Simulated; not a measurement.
# Al5H3O9 at 6 levels of theory: results, times and hardware

Al5H3O9 has 17 atoms, and is taken here as neutral and with spin multiplicity 1. A run at the MP2/def2-SVP level (231 basis functions) took 11 s, on 4 threads of an Arm Neoverse V1, building on an earlier run.

Neighbour distances include: Al–Al 2.58 to 3.01 Å, Al–O 1.68 to 2.00 Å, O–O 1.59 Å, Al–H 1.58 Å. Single points, computed with an electronic-structure code. Settings: no search from other starts. Hardware for each run: 4 threads of an Arm Neoverse V1.

| Method | Basis | Energy (hartree) | Correlation energy (hartree) | HOMO–LUMO gap (eV) | Dipole (D) | Wall time | Notes |
| --- | --- | --- | --- | --- | --- | --- | --- |
| PBE-D4 | def2-TZVP (482 functions) | −1890.70623 | – | 2.01 | 4.96 | 20 s | started from an earlier run; also forces |
| B97M-V | def2-TZVP (482 functions) | −1891.58045 | – | 2.87 | – | 55 s | started from an earlier run |
| r²SCAN-D4 | def2-TZVP (482 functions) | −1891.65135 | – | 2.53 | – | 30 s | started from an earlier run |
| HF | STO-3G (93 functions) | −1862.06011 | – | 14.90 | – | 1.1 s |  |
| PBE0-D4 | def2-TZVP (482 functions) | −1890.79288 | – | 4.79 | – | 54 s | started from an earlier run |
| MP2 | def2-SVP (231 functions) | −1886.86033 | −1.94861 | – | – | 11 s | 34 frozen orbitals; started from an earlier run |

No ratio to PBE-D4/def2-TZVP is drawn for the higher levels, since the runs differ in settings.

The MP2/def2-SVP run was launched with `dft run in.yaml --threads 4 --pin off --events-out ev --progress --plain --max-ram 9574MiB`.

Times are wall-clock times, each measured once on a shared host, where other jobs can slow it. The times of the program are those of a development build of December 2026. The results hold for the settings shown, and need not be converged.
